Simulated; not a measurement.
# The cost of calculations on WH8S

WH8S has 10 atoms, and is taken here as neutral and with spin multiplicity 1. A geometry optimisation at the B3LYP-D4/def2-SVP level (90 basis functions) took 16 s, on 2 threads of an Arm Neoverse V1.

Neighbour distances at the start: W–H 1.64 to 1.72 Å, S–H 1.36 to 1.38 Å. No bond of normal length joins WH6 and H2S, which come within 1.87 Å. Geometry optimisation, run with an electronic-structure code. Settings: def2-SVP (90 functions); core potential. B3LYP-D4 took 16 s on 2 threads of an Arm Neoverse V1. Result: energy −469.86565 hartree, dipole 4.13 D.

Neighbour distances at the start: W–H 1.66 to 1.72 Å, S–H 1.37 to 1.40 Å. No bond of normal length joins WH6 and H2S, which come within 1.86 Å. Geometry optimisation, computed with an electronic-structure code. Settings: def2-SVP (90 functions); core potential. PBE took 43 s on 2 threads of an Arm Neoverse V1. Result: energy −469.74112 hartree, dipole 2.34 D.

The B3LYP-D4 run was launched with `dft run input.yaml --threads 2 --pin off --max-ram 3072MiB --backend cpu --events-out ev --progress --plain --runs-dir out`.

Times are wall-clock times, each measured once on a host shared with other jobs, which makes it rough. The program was a development build of December 2026, and later builds may differ in speed. Unless noted, its times include a search for a lower state from other starts. The results hold for the settings shown, and need not be converged.
